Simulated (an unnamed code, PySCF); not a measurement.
What PBE and CCSD(T) cost for C7H15NOSi

C7H15NOSi has 25 atoms, and is taken here as neutral and with spin multiplicity 1. A run at the CCSD(T)/def2-TZVP level (406 basis functions) needed 26 s in the unnamed code, on one NVIDIA H100 GPU and 2 threads of an AMD EPYC 7R13 (Zen 3), building on an earlier run.

Neighbour distances include: Si–N 1.75 Å, Si–C 1.89 Å, C–O 1.19 Å, C–N 1.21 Å. Single points, run with the unnamed code. Settings: no search from other starts. Hardware for each run: one NVIDIA H100 GPU and 2 threads of an AMD EPYC 7R13 (Zen 3).

Method     Basis                      Energy (hartree)  Correlation energy (hartree)  HOMO–LUMO gap (eV)  Dipole (D)  Wall time  Notes
PBE-D4     def2-TZVP (406 functions)  −694.83997        –                             6.43                3.21        8.0 s      density fitting; started from an earlier run; also forces
r²SCAN-D4  def2-TZVP (406 functions)  −695.23756        –                             7.14                3.24        9.5 s      density fitting; started from an earlier run; also forces
HF         6-31G (124 functions)      −691.88953        –                             15.92               –           9.5 s
B3LYP-D4   6-31G (124 functions)      −695.21111        –                             8.56                –           9.5 s
PBE0-D4    def2-TZVP (406 functions)  −694.90602        –                             8.50                –           11 s       density fitting; started from an earlier run
PBE-QIDH   def2-TZVP (406 functions)  −694.72904        –                             –                   –           8.5 s      14 frozen orbitals; density fitting; started from an earlier run
RPA@PBE    def2-TZVP (406 functions)  −694.97868        −2.78754                      –                   –           11 s       14 frozen orbitals; started from an earlier run
CCSD(T)    def2-TZVP (406 functions)  −694.16449        −1.86613                      –                   –           26 s       14 frozen orbitals; started from an earlier run

No ratio to PBE-D4/def2-TZVP is drawn for the higher levels, because of different settings or a start from an earlier run.

Another geometry was used too. Neighbour distances include: Si–N 1.74 Å, Si–C 1.88 Å, C–O 1.17 Å, C–N 1.19 Å. NMR calculations, run with PySCF 2.14.0 (with in-house routines). Settings: pcSseg-1 (252 functions); density fitting. Each one ran with 1 thread of an Arm Neoverse V2.

Method  Mean C shielding (ppm)  Mean H shielding (ppm)  HOMO–LUMO gap (eV)  Notes
KT2     158.6                   30.31                   6.72
PBE0    159.6                   30.46                   8.92                also field gradients and fields on a grid

The CCSD(T)/def2-TZVP run was launched with:
    dft run in.yaml --threads 2 --pin off --events-out ev --progress --plain --max-ram 32768MiB --backend cuda --devices 0, --max-vram 18GiB

Each time is the wall time of a single run on a shared host, where other jobs can slow it. Other jobs may have used the GPU too. The times of the unnamed code are those of a development build of December 2026. Results belong to these settings; their convergence is not shown here.
